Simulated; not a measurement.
# The cost of calculations on C4H5FO

C4H5FO (SMILES C#COC(C)F) has 11 atoms, and is taken here as neutral and with spin multiplicity 1. A run at the CCSD(T)/def2-TZVPP level (256 basis functions) needed 2.8 min, on 4 threads of an Arm Neoverse V2.

Neighbour distances: C–F 1.35 Å, C–O 1.29 to 1.43 Å, C–C 1.20 to 1.50 Å, C–H 1.06 to 1.10 Å. Single points, computed with an electronic-structure code. Each one ran with 4 threads of an Arm Neoverse V2.

| Method | Basis | Energy (hartree) | Correlation energy (hartree) | HOMO–LUMO gap (eV) | Dipole (D) | Wall time | Notes |
| --- | --- | --- | --- | --- | --- | --- | --- |
| PBE-D4 | def2-TZVPP (256 functions) | −330.17156 | – | 6.20 | 2.12 | 2.2 s | also forces |
| r²SCAN-D4 | def2-TZVPP (256 functions) | −330.37170 | – | 6.80 | 2.21 | 3.7 s | also forces |
| B3LYP-D4 | def2-TZVPP (256 functions) | −330.56023 | – | 7.92 | 2.26 | 3.7 s | also forces |
| PBE0-D4 | def2-TZVPP (256 functions) | −330.18241 | – | 8.50 | – | 2.3 s |  |
| ωB97X-V | def2-TZVPP (256 functions) | −330.43788 | – | 12.77 | – | 6.0 s |  |
| B2PLYP | def2-TZVPP (256 functions) | −330.30352 | – | – | – | 4.5 s | 6 frozen orbitals |
| MP2 | def2-QZVPP (492 functions) | −329.94801 | −1.20307 | – | – | 20 s | 6 frozen orbitals |
| CCSD(T) | def2-TZVPP (256 functions) | −329.92290 | −1.19236 | – | – | 2.8 min | 6 frozen orbitals |

At the same numerical settings on the same kind of machine, r²SCAN-D4/def2-TZVPP took about 1.7 times as long as PBE-D4/def2-TZVPP, and B3LYP-D4/def2-TZVPP about 1.7 times. No ratio to PBE-D4/def2-TZVPP is drawn for the other higher levels, since the runs differ in settings.

The CCSD(T)/def2-TZVPP run was launched with `dft run in.yaml --threads 4 --pin off --events-out ev --progress --plain --max-ram 10444MiB`.

Each time is the wall time of a single run on a host shared with other jobs, which makes it rough. The times of the program are those of a development build of December 2026. Unless noted, its times include a search for a lower state from other starts. Results belong to these settings; their convergence is not shown here.
